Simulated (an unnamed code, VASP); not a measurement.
# Lu3ScAs4 at 2 levels of theory: results, times and hardware

The system is a crystal of composition Lu3ScAs4. A relaxation of cell and atoms at the r²SCAN+rVV10 level (8 atoms, 6×6×4 k mesh) needed 3.6 min in the unnamed code, on 4 threads of an Arm Neoverse V1.

Starting cell: 8 atoms, space group C2/m, edges of 6.820, 6.820 and 6.802 Å, angles of 99.6°, 99.6° and 33.5°, 21.51 Å³ per atom. Relaxation of cell and atoms, run with the unnamed code. Settings: plane waves to 500 eV with PAW; a 6×6×4 k mesh; no spin polarisation. r²SCAN+rVV10 took 3.6 min on 4 threads of an Arm Neoverse V1. Result: relaxed volume 22.01 Å³/atom, no gap.

The cell is the same as at the start above. Single point with forces, stress and fields on a grid, computed with VASP 6.6.1. Settings: plane waves to 600 eV with PAW (As, Lu, Sc_sv); a 6×6×4 k mesh; no spin polarisation; PBEsol with 1 MPI rank on an AMD EPYC (Zen 5). Result: no gap, pressure 0.5 GPa, largest force 0.009 eV/Å.

The r²SCAN+rVV10 run was launched with `dft run input.yaml --threads 4 --pin off --max-ram 4608MiB --backend cpu --events-out ev --progress --plain --runs-dir out`.

Times are wall-clock times, each measured once on a host shared with other jobs, which makes it rough. The times of the unnamed code are those of a development build of December 2026. The results hold for the settings shown, and need not be converged.
